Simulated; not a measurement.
Timings for C2H3FLi: r²SCAN, CCSD(T) and more

C2H3FLi (SMILES C=[CH][Li-][F]) has 7 atoms, and is taken here with a charge of −1 and with spin multiplicity 1. A run at the CCSD(T)/def2-SVPD level (99 basis functions) needed 9.6 s, on 1 thread of an Arm Neoverse V2. Every run below took under ten seconds.

Neighbour distances: C–C 1.36 Å, Li–F 1.69 Å, Li–C 2.10 Å, C–H 1.11 to 1.12 Å. Single points, computed with an electronic-structure code. Each run used 1 thread of an Arm Neoverse V2.

Method   Basis                        Energy (hartree)  Correlation energy (hartree)  HOMO–LUMO gap (eV)  Wall time  Notes
PBE0     def2-TZVPD (158 functions)   −185.29236        –                             4.88                4.2 s      also forces
MP2      def2-TZVPPD (187 functions)  −185.12845        −0.65703                      –                   3.3 s      3 frozen orbitals
CCSD(T)  def2-SVPD (99 functions)     −184.82875        −0.56257                      –                   9.6 s      3 frozen orbitals

No ratio to PBE0/def2-TZVPD is drawn for MP2/def2-TZVPPD or CCSD(T)/def2-SVPD, since the runs differ in settings.

Another geometry was used too. Neighbour distances: C–C 1.33 Å, Li–F 1.63 Å, Li–C 2.00 Å, C–H 1.09 to 1.11 Å. Single point, computed with an electronic-structure code. Settings: def2-SVPD (99 functions); no search from other starts. r²SCAN-D4 took 2.6 s on 1 thread of an Arm Neoverse V2. Result: energy −185.20145 hartree.

The CCSD(T)/def2-SVPD run was launched with:
    dft run input.yaml --threads 1 --pin off --max-ram 2610MiB --events-out events.jsonl --progress --plain --runs-dir runs

Each time is the wall time of a single run on a host shared with other jobs, which makes it rough. The times of the program are those of a development build of December 2026. Unless noted, its times include a search for a lower state from other starts. The results hold for the settings shown, and need not be converged.
